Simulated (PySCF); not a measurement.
# C10H8O at 2 levels of theory: results, times and hardware

C10H8O (SMILES c1ccc(-c2ccoc2)cc1) has 19 atoms, and is taken here as neutral and with spin multiplicity 1. An NMR calculation at the PBE0/pcSseg-1 level (227 basis functions) finished in 48 s in PySCF, on 2 threads of an Intel Xeon Platinum 8259CL (Cascade Lake).

Neighbour distances: C–O 1.35 Å, C–C 1.36 to 1.47 Å, C–H 1.09 Å. NMR calculations, computed with PySCF 2.14.0 (with in-house routines). Settings: density fitting. Hardware for each run: 2 threads of an Intel Xeon Platinum 8259CL (Cascade Lake).

| Method | Basis | Mean C shielding (ppm) | Mean H shielding (ppm) | HOMO–LUMO gap (eV) | Wall time | Notes |
| --- | --- | --- | --- | --- | --- | --- |
| KT3 | pcSseg-2 (508 functions) | 54.5 | 24.02 | 3.84 | 2.9 min |  |
| PBE0 | pcSseg-1 (227 functions) | 50.4 | 23.83 | 5.68 | 48 s | also field gradients and fields on a grid |

No ratio is drawn from the two times, since the runs differ in settings.

Each time is the wall time of a single run on a shared host, where other jobs can slow it. The results hold for the settings shown, and need not be converged.
